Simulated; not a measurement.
# C5H5NOS: results and run times by method

C5H5NOS (SMILES O=Cn1ccc(S)c1) has 13 atoms, and is taken here as neutral and with spin multiplicity 1. A run at the CCSD(T)/def2-SVP level (141 basis functions) took 57 s, on 2 threads of an Arm Neoverse V1. Every run below took under a minute.

Neighbour distances include: C–S 1.77 Å, C–O 1.20 Å, C–N 1.39 to 1.40 Å, C–C 1.37 to 1.44 Å. Single points, run with an electronic-structure code. Hardware for each run: 2 threads of an Arm Neoverse V1.

| Method | Basis | Energy (hartree) | Correlation energy (hartree) | Wall time | Notes |
| --- | --- | --- | --- | --- | --- |
| MP2 | def2-TZVPP (329 functions) | −720.59786 | −1.39032 | 19 s | 12 frozen orbitals |
| CCSD(T) | def2-SVP (141 functions) | −719.91896 | −1.21314 | 57 s | 12 frozen orbitals |

No ratio is drawn from the two times, since the runs differ in settings.

Another geometry was used too. Neighbour distances include: C–S 1.75 Å, C–O 1.20 Å, C–N 1.37 to 1.38 Å, C–C 1.35 to 1.43 Å. Single point, run with an electronic-structure code. Settings: def2-SVP (141 functions); no search from other starts. r²SCAN-D4 took 3.6 s on 2 threads of an Arm Neoverse V1. Result: energy −721.12936 hartree, HOMO–LUMO gap 3.42 eV.

The CCSD(T)/def2-SVP run was launched with `dft run input.yaml --threads 2 --pin off --max-ram 5220MiB --events-out events.jsonl --progress --plain --runs-dir runs`.

Each time is the wall time of a single run on a shared host, where other jobs can slow it. The times of the program are those of a development build of December 2026. Unless noted, its times include a search for a lower state from other starts. Results belong to these settings; their convergence is not shown here.
